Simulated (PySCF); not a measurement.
# C6H10O4 at 2 levels of theory: results, times and hardware

C6H10O4 (SMILES COC(=O)C(C)=C(O)OC) has 20 atoms, and is taken here as neutral and with spin multiplicity 1. An NMR calculation at the PBE0/pcSseg-1 level (220 basis functions) took 32 s in PySCF, on 1 thread of an Arm Neoverse V2. Every run below took under a minute.

Neighbour distances: C–O 1.24 to 1.42 Å, C–C 1.37 to 1.50 Å, O–H 1.01 Å, C–H 1.08 to 1.09 Å. NMR calculations, computed with PySCF 2.14.0 (with in-house routines). Settings: pcSseg-1 (220 functions); density fitting. Hardware for each run: 1 thread of an Arm Neoverse V2.

| Method | Mean C shielding (ppm) | Mean H shielding (ppm) | HOMO–LUMO gap (eV) | Wall time |
| --- | --- | --- | --- | --- |
| OPBE | 99.3 | 27.35 | 3.96 | 50 s |
| PBE0 | 93.7 | 27.36 | 5.93 | 32 s |

At the same numerical settings on the same kind of machine, PBE0 took about 0.63 times as long as OPBE. A ratio under one can come from fewer iterations or a quieter host.

Times are wall-clock times, each measured once on a host shared with other jobs, which makes it rough. Results belong to these settings; their convergence is not shown here.
